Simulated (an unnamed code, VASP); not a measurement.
InSb: results and run times by method

The system is a slab of composition InSb. A run at the HSE06 level (2 atoms, 6×6×1 k mesh) needed 59 s in the unnamed code, on one NVIDIA H100 GPU and 2 threads of an AMD EPYC 7R13 (Zen 3).

Cell: 2 atoms, edges of 4.630, 4.630 and 24.600 Å, angles of 90°, 90° and 120°. Single points with forces, stress and bands on a path, computed with the unnamed code. Settings: a 6×6×1 k mesh; no spin polarisation.

Method  Basis        Gap (eV)  Largest force (eV/Å)  Wall time  Hardware
PBE     PAW, 420 eV  0.75      0.165                 5.7 s      2 threads, Arm Neoverse V1
r²SCAN  PAW, 500 eV  1.11      0.004                 9.3 s      2 threads, AMD EPYC 7R13 (Zen 3)
HF      PAW, 420 eV  6.31      0.262                 66 s       1 × NVIDIA H100 + 2 threads, AMD EPYC 7R13 (Zen 3)
HSE06   PAW, 420 eV  1.35      0.029                 59 s       1 × NVIDIA H100 + 2 threads, AMD EPYC 7R13 (Zen 3)
PBE0    PAW, 420 eV  1.95      0.042                 33 s       1 × NVIDIA H100 + 2 threads, AMD EPYC 7R13 (Zen 3)

No ratio to PBE is drawn for r²SCAN, HSE06 or PBE0, since the runs differ in hardware or settings. From PBE to HSE06 the gap goes from 0.75 to 1.35 eV.

Another structure of this composition, at the start: 2 atoms, edges of 4.678, 4.678 and 24.600 Å, angles of 90°, 90° and 120°. Relaxations of the atoms and part of the cell, computed with the unnamed code. Further output: fields on a grid. Settings: a 6×6×1 k mesh; no spin polarisation. Hardware for each run: one NVIDIA H100 GPU and 2 threads of an AMD EPYC 7R13 (Zen 3).

Method  Basis        Gap (eV)  Wall time
PBEsol  PAW, 420 eV  0.78      13 s
r²SCAN  PAW, 500 eV  1.11      24 s

No cost ratio is given, since the runs differ in settings.

Cell: 2 atoms, edges of 4.630, 4.630 and 24.600 Å, angles of 90°, 90° and 120°. Single points with forces and stress, run with VASP 6.6.1. Settings: a 6×6×1 k mesh; no spin polarisation. Each run used 1 MPI rank on an Intel Xeon (Emerald Rapids).

Method  Basis                   Gap (eV)  Largest force (eV/Å)  Notes
PBE     PAW (In_d, Sb), 400 eV  0.73      0.165
r²SCAN  PAW (In_d, Sb), 440 eV  1.09      0.001                 also fields on a grid
PBE0    PAW (In_d, Sb), 400 eV  1.96      0.089                 also fields on a grid

The gap is 1.23 eV wider with PBE0 than with PBE.

The starting cell is the same as just above. Relaxation of the atoms and part of the cell, run with the unnamed code. Settings: plane waves to 420 eV with PAW; a 6×6×1 k mesh; no spin polarisation. HSE06 took 90 s on one NVIDIA H100 GPU and 2 threads of an AMD EPYC 7R13 (Zen 3). Result: gap 1.34 eV.

Each step of the PBE0 (VASP) run was launched with:
    mpirun -np 1 vasp_std > vasp.out

Times are wall-clock times, each measured once on a shared host, where other jobs can slow it. Other jobs may have used the GPU too. The unnamed code was a development build of December 2026, and later builds may differ in speed. Gaps lie between the cell's highest filled and lowest empty level on the k mesh. The results hold for the settings shown, and need not be converged.
